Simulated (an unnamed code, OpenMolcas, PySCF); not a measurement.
# Timings for C2H5NSi: PBE, CCSD(T) and more

C2H5NSi (SMILES C[SiH2]C#N) has 9 atoms, and is taken here as neutral and with spin multiplicity 1. A run at the CCSD(T)/def2-QZVPP level (391 basis functions) finished in 9.5 s in the unnamed code, on one NVIDIA H100 GPU and 2 threads of an AMD EPYC 7R13 (Zen 3).

Neighbour distances: Si–C 1.86 Å, C–N 1.15 Å, Si–H 1.48 Å, C–H 1.09 Å. Single points, computed with the unnamed code.

| Method | Basis | Energy (hartree) | Correlation energy (hartree) | HOMO–LUMO gap (eV) | Dipole (D) | Wall time | Hardware | Notes |
| --- | --- | --- | --- | --- | --- | --- | --- | --- |
| LDA | def2-TZVPP (205 functions) | −421.16077 | – | 6.67 | – | 1.2 s | 2 threads, AMD EPYC 7R13 (Zen 3) |  |
| BLYP-D4 | def2-TZVPP (205 functions) | −423.48783 | – | 6.73 | – | 1.8 s | 2 threads, AMD EPYC 7R13 (Zen 3) |  |
| B97M-V | def2-TZVPP (205 functions) | −423.44482 | – | 7.27 | – | 6.5 s | 2 threads, AMD EPYC 7R13 (Zen 3) |  |
| r²SCAN-D4 | def2-TZVPP (205 functions) | −423.41927 | – | 7.29 | 3.99 | 3.4 s | 2 threads, AMD EPYC 7R13 (Zen 3) | also forces |
| CAM-B3LYP-D4 | def2-TZVPP (205 functions) | −423.46817 | – | 11.46 | – | 2.7 s | 2 threads, AMD EPYC 7R13 (Zen 3) |  |
| HSE06-D4 | def2-TZVPP (205 functions) | −423.22761 | – | 8.23 | – | 2.7 s | 2 threads, AMD EPYC 7R13 (Zen 3) |  |
| PBE0-D4 | def2-TZVPP (205 functions) | −423.24216 | – | 9.01 | – | 2.2 s | 2 threads, AMD EPYC 7R13 (Zen 3) |  |
| PBE-QIDH | def2-TZVPP (205 functions) | −423.13437 | – | – | – | 4.3 s | 2 threads, AMD EPYC 7R13 (Zen 3) | 8 frozen orbitals |
| RPA@PBE | def2-TZVPP (205 functions) | −423.12533 | −1.06355 | – | – | 3.8 s | 2 threads, AMD EPYC 7R13 (Zen 3) | 8 frozen orbitals |
| CCSD(T) | def2-TZVPP (205 functions) | −422.80460 | −0.69900 | – | – | 4.8 s | 1 × NVIDIA H100 + 2 threads, AMD EPYC 7R13 (Zen 3) | 8 frozen orbitals |
| CCSD(T) | def2-QZVPP (391 functions) | −422.85660 | −0.73634 | – | – | 9.5 s | 1 × NVIDIA H100 + 2 threads, AMD EPYC 7R13 (Zen 3) | 8 frozen orbitals |

With matching settings and hardware, PBE0-D4/def2-TZVPP took about 1.8 times as long as LDA/def2-TZVPP, PBE-QIDH/def2-TZVPP about 3.6 times and RPA@PBE/def2-TZVPP about 3.1 times. No ratio to LDA/def2-TZVPP is drawn for r²SCAN-D4/def2-TZVPP, CCSD(T)/def2-TZVPP or CCSD(T)/def2-QZVPP, since the runs differ in hardware or settings.

Neighbour distances: Si–C 1.86 Å, C–N 1.15 Å, Si–H 1.48 Å, C–H 1.09 Å. The geometry need not be a minimum. Single points, computed with PySCF 2.14.0.

| Method | Basis | Energy (hartree) | Correlation energy (hartree) | HOMO–LUMO gap (eV) | Dipole (D) | Hardware | Notes |
| --- | --- | --- | --- | --- | --- | --- | --- |
| PBE | cc-pVDZ (85 functions) | −423.13270 | – | 6.92 | 3.71 | 1 thread, Intel Xeon at 2.7 GHz |  |
| r²SCAN | cc-pVDZ (85 functions) | −423.35441 | – | 7.45 | 3.82 | 1 thread, Intel Xeon at 2.7 GHz |  |
| B3LYP | cc-pVDZ (85 functions) | −423.48395 | – | 8.75 | 3.77 | 1 thread, Intel Xeon at 2.7 GHz |  |
| B2PLYP | cc-pVDZ (85 functions) | −423.19712 | – | – | – | 1 thread, Intel Xeon at 2.7 GHz | 8 frozen orbitals |
| MP2 | 6-31+G** (101 functions) | −422.57145 | −0.53628 | – | – | 1 thread, Intel Xeon at 2.5 GHz (Skylake/Cascade Lake) |  |
| CCSD(T) | cc-pVDZ (85 functions) | −422.62881 | −0.58203 | – | – | 1 thread, Intel Xeon at 2.7 GHz | 8 frozen orbitals |

The geometry is the same as just above. Single points, run with OpenMolcas 26.06. Settings: cc-pVDZ (85 functions). Each run used 1 thread of an AMD EPYC 7R43 (Zen 3).

| Method | Energy (hartree) | Correlation energy (hartree) | HOMO–LUMO gap (eV) | Dipole (D) | Notes |
| --- | --- | --- | --- | --- | --- |
| PBE | −423.13270 | – | 6.92 | 3.71 | also forces |
| r²SCAN | −423.35442 | – | 7.45 | 3.82 | also forces |
| HF | −422.04678 | – | 15.85 | 4.00 | also forces |
| PBE0 | −423.17691 | – | 9.23 | 3.82 | also forces |
| B2PLYP | −423.19712 | – | – | – | 8 frozen orbitals |
| MP2 | −422.56898 | −0.52220 | – | – | 8 frozen orbitals |
| CCSD(T) | −422.62881 | −0.58203 | – | – | 8 frozen orbitals |

MP2 gives 90 % of the correlation energy of CCSD(T).

Another geometry was used too. Neighbour distances: Si–C 1.86 to 1.87 Å, C–N 1.16 Å, Si–H 1.49 Å, C–H 1.10 Å. NMR calculations, run with PySCF 2.14.0 (with in-house routines). Settings: pcSseg-2 (221 functions); density fitting. Each run used 1 thread of an Arm Neoverse N1.

| Method | Mean C shielding (ppm) | Mean H shielding (ppm) | HOMO–LUMO gap (eV) |
| --- | --- | --- | --- |
| PBE | 120.9 | 29.19 | 6.66 |
| B3LYP | 119.1 | 29.45 | 8.41 |

The CCSD(T)/def2-QZVPP run was launched with `dft run in.yaml --threads 2 --pin off --events-out ev --progress --plain --max-ram 32768MiB --backend cuda --devices 0, --max-vram 18GiB`.

Times are wall-clock times, each measured once on a host shared with other jobs, which makes it rough. Other jobs may have used the GPU too. The unnamed code was a development build of December 2026, and later builds may differ in speed. Unless noted, its times include a search for a lower state from other starts. Results belong to these settings; their convergence is not shown here.
